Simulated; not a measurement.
# The cost of calculations on C2H3B2F

C2H3B2F (SMILES BB(F)C#C) has 8 atoms, and is taken here as neutral and with spin multiplicity 1. A run at the r²SCAN-D4/def2-SVP level (85 basis functions) finished in 2.9 s, on 1 thread of an AMD EPYC 7R43 (Zen 3).

Neighbour distances include: B–F 1.33 Å, C–C 1.20 Å, B–C 1.53 Å, B–B 1.66 Å. Single points, computed with an electronic-structure code. Hardware for each run: 1 thread of an AMD EPYC 7R43 (Zen 3).

| Method | Basis | Energy (hartree) | HOMO–LUMO gap (eV) | Wall time | Notes |
| --- | --- | --- | --- | --- | --- |
| r²SCAN-D4 | def2-SVP (85 functions) | −227.20008 | 4.45 | 2.9 s | no search from other starts |
| HF | STO-3G (28 functions) | −223.28105 | – | 0.43 s |  |

No cost ratio is given, since the runs differ in settings.

The r²SCAN-D4/def2-SVP run was launched with `dft run input.yaml --threads 1 --pin off --max-ram 2610MiB --events-out events.jsonl --progress --plain --runs-dir runs`.

Times are wall-clock times, each measured once on a shared host, where other jobs can slow it. The times of the program are those of a development build of December 2026. Unless noted, its times include a search for a lower state from other starts. Results belong to these settings; their convergence is not shown here.
